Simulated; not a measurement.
# What PBE and HSE06 cost for CsLi2Cl3

The system is a crystal of composition CsLi2Cl3. A run at the HSE06 level (6 atoms, 4×4×4 k mesh) took 2.0 min, on 4 threads of an Arm Neoverse V1. Every run below took under five minutes.

Cell: 6 atoms, space group Immm, edges of 7.048 Å, angles of 141.9°, 137° and 58.8°, 24.32 Å³ per atom. Single points with forces, stress and bands on a path, computed with an electronic-structure code. Settings: no spin polarisation. Each one ran with 4 threads of an Arm Neoverse V1.
- PBE (plane waves to 420 eV with PAW; 8×8×8 mesh): 8.9 s; gap 5.43 eV, pressure 0.7 GPa, largest force 0.012 eV/Å
- r²SCAN (plane waves to 500 eV with PAW; 8×8×8 mesh): 13 s; gap 6.18 eV, pressure 0.0 GPa, largest force 0.004 eV/Å
- HSE06 (plane waves to 420 eV with PAW; 4×4×4 mesh): 2.0 min; gap 6.73 eV, pressure 0.2 GPa, largest force 0.017 eV/Å
- PBE0 (plane waves to 420 eV with PAW; 4×4×4 mesh): 2.0 min; gap 7.45 eV, pressure 0.2 GPa, largest force 0.016 eV/Å

No ratio to PBE is drawn for r²SCAN, HSE06 or PBE0, since the runs differ in settings.

Starting cell: 6 atoms, space group Immm, edges of 7.186 Å, angles of 143.2°, 136.7° and 58.1°, 25.18 Å³ per atom. Relaxations of cell and atoms, computed with an electronic-structure code. Settings: a 6×6×6 k mesh; no spin polarisation. Each one ran with 4 threads of an Arm Neoverse V1.
- PBEsol (plane waves to 420 eV with PAW): 18 s; relaxed volume 23.57 Å³/atom, gap 5.34 eV
- r²SCAN (plane waves to 500 eV with PAW): 44 s; relaxed volume 24.32 Å³/atom, gap 6.18 eV

No cost ratio is given, since the runs differ in settings.

The HSE06 run was launched with `dft run input.yaml --threads 4 --pin off --max-ram 5529MiB --backend cpu --events-out ev --progress --plain --runs-dir out`.

Each time is the wall time of a single run on a host shared with other jobs, which makes it rough. The times of the program are those of a development build of December 2026. Gaps are read on the k mesh, which can miss the band edges. Results belong to these settings; their convergence is not shown here.
